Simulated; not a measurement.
PdGe3 at 2 levels of theory: results, times and hardware

The system is a crystal of composition PdGe3. A run at the r²SCAN level (16 atoms, 6×6×6 k mesh) needed 2.5 min, on 1 thread of an Intel Xeon 6975P-C (Granite Rapids). Every run below took under ten minutes.

Cell: 16 atoms, space group Cmce, edges of 8.673, 8.673 and 6.085 Å, angles of 90°, 90° and 41°, 18.76 Å³ per atom. Single points with forces and stress, run with an electronic-structure code. Settings: a 6×6×6 k mesh; no spin polarisation. Hardware for each run: 1 thread of an Intel Xeon 6975P-C (Granite Rapids).

Method  Basis        Gap (eV)  Pressure (GPa)  Largest force (eV/Å)  Wall time  Notes
PBE     PAW, 420 eV  none      0.0             0.002                 5.9 min    also bands on a path, DOS, populations and fields on a grid
r²SCAN  PAW, 500 eV  none      −3.1            0.059                 2.5 min

No cost ratio is given, since the runs differ in settings.

The r²SCAN run was launched with:
    dft run input.yaml --threads 1 --pin off --max-ram 2560MiB --backend cpu --events-out ev --progress --plain --runs-dir out

Each time is the wall time of a single run on a shared host, where other jobs can slow it. The times of the program are those of a development build of December 2026. The results hold for the settings shown, and need not be converged.
